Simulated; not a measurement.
C4H4FNSi at 2 levels of theory: results, times and hardware

C4H4FNSi (SMILES N#C[SiH2]C1C=C1F) has 11 atoms, and is taken here as neutral and with spin multiplicity 1. A run at the r²SCAN-D4/def2-SVP level (122 basis functions) took 1.8 s, on 2 threads of an Intel Xeon at 2.7 GHz. Every run below took under ten seconds.

Neighbour distances include: Si–C 1.87 to 1.89 Å, C–F 1.32 Å, C–N 1.15 Å, C–C 1.29 to 1.54 Å. Single points, computed with an electronic-structure code. Hardware for each run: 2 threads of an Intel Xeon at 2.7 GHz.

Method     Basis                     Energy (hartree)  Wall time  Notes
r²SCAN-D4  def2-SVP (122 functions)  −598.27664        1.8 s      no search from other starts
HF         STO-3G (43 functions)     −589.21131        0.32 s

No cost ratio is given, since the runs differ in settings.

The r²SCAN-D4/def2-SVP run was launched with:
    dft run input.yaml --threads 2 --pin off --max-ram 4350MiB --events-out events.jsonl --progress --plain --runs-dir runs

Times are wall-clock times, each measured once on a host shared with other jobs, which makes it rough. The program was a development build of December 2026, and later builds may differ in speed. Unless noted, its times include a search for a lower state from other starts. Results belong to these settings; their convergence is not shown here.
